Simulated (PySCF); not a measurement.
# What PBE and B3LYP cost for CH10BNSi

CH10BNSi (SMILES C[NH2+][BH2-][SiH3]) has 14 atoms, and is taken here as neutral and with spin multiplicity 1. An NMR calculation at the B3LYP/pcSseg-2 level (291 basis functions) needed 37 s in PySCF, on 1 thread of an Arm Neoverse V1. Every run below took under a minute.

Neighbour distances include: B–Si 2.03 Å, C–N 1.47 Å, B–N 1.62 Å, Si–H 1.50 to 1.51 Å. NMR calculations, computed with PySCF 2.14.0 (with in-house routines). Settings: pcSseg-2 (291 functions); density fitting.
- KT2: 51 s on 1 thread of an Arm Neoverse V1; mean C shielding 145.6 ppm, mean H shielding 28.24 ppm, HOMO–LUMO gap 4.60 eV
- PBE: 54 s on 1 thread of an Arm Neoverse V1; mean C shielding 142.8 ppm, mean H shielding 28.25 ppm, HOMO–LUMO gap 4.55 eV
- B3LYP: 37 s on 1 thread of an Arm Neoverse V1; mean C shielding 143.0 ppm, mean H shielding 28.55 ppm, HOMO–LUMO gap 5.95 eV
- PBE0: 53 s on 1 thread of an Arm Neoverse N1; mean C shielding 148.2 ppm, mean H shielding 28.40 ppm, HOMO–LUMO gap 6.45 eV

On like hardware and at like settings, B3LYP took about 0.69 times as long as PBE. A ratio under one can come from fewer iterations or a quieter host. No ratio to PBE is drawn for PBE0, since the runs differ in hardware.

Times are wall-clock times, each measured once on a shared host, where other jobs can slow it. Results belong to these settings; their convergence is not shown here.
